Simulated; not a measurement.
# B17P15: results and run times by method

The system is a supercell of composition B17P15 with a charge of −2 per cell. A run at the HSE06 level (32 atoms, 1×1×1 shifted k mesh) needed 13 s, on 8 threads of an Intel Xeon Platinum 8259CL (Cascade Lake), building on an earlier run. Every run below took under a minute.

Cell: 32 atoms, edges of 7.878 Å, angles of 109.5°, 11.76 Å³ per atom. Single points with forces, computed with an electronic-structure code. Settings: a 1×1×1 shifted k mesh; no spin polarisation. Each one ran with 8 threads of an Intel Xeon Platinum 8259CL (Cascade Lake).
- PBE (plane waves to 550 eV with PAW (an earlier set)): 2.7 s; gap 2.71 eV, largest force 0.001 eV/Å
- r²SCAN (plane waves to 500 eV with PAW (an earlier set)): 4.5 s; gap 2.98 eV, largest force 0.051 eV/Å
- HSE06 (plane waves to 420 eV with PAW (an earlier set); started from an earlier run; also populations and analysis of states): 13 s; largest force 0.063 eV/Å

No ratio to PBE is drawn for r²SCAN or HSE06, since the runs differ in settings. At one k point in this cell, the results of HSE06 may be off.

The HSE06 run was launched with `dft run input.yaml --threads 8 --pin off --max-ram 19783MiB --backend cpu --events-out ev --progress --plain --runs-dir out`.

Times are wall-clock times, each measured once on a host shared with other jobs, which makes it rough. The program was a development build of December 2026, and later builds may differ in speed. Gaps lie between the cell's highest filled and lowest empty level on the k mesh. The 1×1×1 mesh is coarse, and a denser one would cost more. Results belong to these settings; their convergence is not shown here.
